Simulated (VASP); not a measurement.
# OsC at 2 levels of theory: results, times and hardware

The system is a crystal of composition OsC. A run at the r²SCAN level (2 atoms, 9×9×6 k mesh) took 76 s in VASP, with 1 MPI rank on an Intel Xeon Platinum 8375C (Ice Lake).

Cell: 2 atoms, space group P-6m2, edges of 2.948, 2.948 and 2.730 Å, angles of 90°, 90° and 120°, 10.27 Å³ per atom. Single points with forces and stress, run with VASP 6.6.1. Settings: no spin polarisation.
- PBE (plane waves to 600 eV with PAW (C, Os); 9×9×8 mesh): 11 s with 1 MPI rank on an AMD EPYC 7R13 (Zen 3); no gap, pressure 0.0 GPa
- r²SCAN (plane waves to 660 eV with PAW (C, Os); 9×9×6 mesh): 76 s with 1 MPI rank on an Intel Xeon Platinum 8375C (Ice Lake); no gap, pressure −3.7 GPa

No cost ratio is given, since the runs differ in hardware and settings. The time of r²SCAN includes a first step with PBE, which took 19 s.

Each step of the r²SCAN run was launched with `mpirun -np 1 vasp_std > vasp.out`.

Each time is the wall time of a single run on a shared host, where other jobs can slow it. Results belong to these settings; their convergence is not shown here.
